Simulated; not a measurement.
# C3H6ClK at 4 levels of theory: results, times and hardware

C3H6ClK has 11 atoms, and is taken here as neutral and with spin multiplicity 1. A run at the CCSD(T)/def2-SVP level (114 basis functions) needed 14 s, on 2 threads of an Arm Neoverse V1.

Neighbour distances: K–Cl 2.71 Å, K–C 3.30 Å, C–C 1.35 to 1.49 Å, C–H 1.10 to 1.12 Å. Single points, computed with an electronic-structure code. Each run used 2 threads of an Arm Neoverse V1.

| Method | Basis | Energy (hartree) | Correlation energy (hartree) | HOMO–LUMO gap (eV) | Dipole (D) | Wall time | Notes |
| --- | --- | --- | --- | --- | --- | --- | --- |
| PBE0 | def2-TZVPD (247 functions) | −1177.69900 | – | 5.00 | 8.99 | 12 s | also forces |
| MP2 | def2-TZVPP (252 functions) | −1176.74225 | −0.87340 | – | – | 7.2 s | 13 frozen orbitals |
| CCSD(T) | def2-SVP (114 functions) | −1176.18680 | −0.68018 | – | – | 14 s | 13 frozen orbitals |

No ratio to PBE0/def2-TZVPD is drawn for MP2/def2-TZVPP or CCSD(T)/def2-SVP, since the runs differ in settings.

Another geometry was used too. Neighbour distances: K–Cl 2.57 Å, K–C 3.23 to 3.45 Å, C–C 1.32 to 1.49 Å, C–H 1.08 to 1.09 Å. Single point, run with an electronic-structure code. Settings: def2-SVP (114 functions); no search from other starts. r²SCAN-D4 took 2.4 s on 2 threads of an Arm Neoverse V1. Result: energy −1177.65645 hartree.

The CCSD(T)/def2-SVP run was launched with `dft run input.yaml --threads 2 --pin off --max-ram 4350MiB --events-out events.jsonl --progress --plain --runs-dir runs`.

Times are wall-clock times, each measured once on a shared host, where other jobs can slow it. The times of the program are those of a development build of December 2026. Unless noted, its times include a search for a lower state from other starts. Results belong to these settings; their convergence is not shown here.
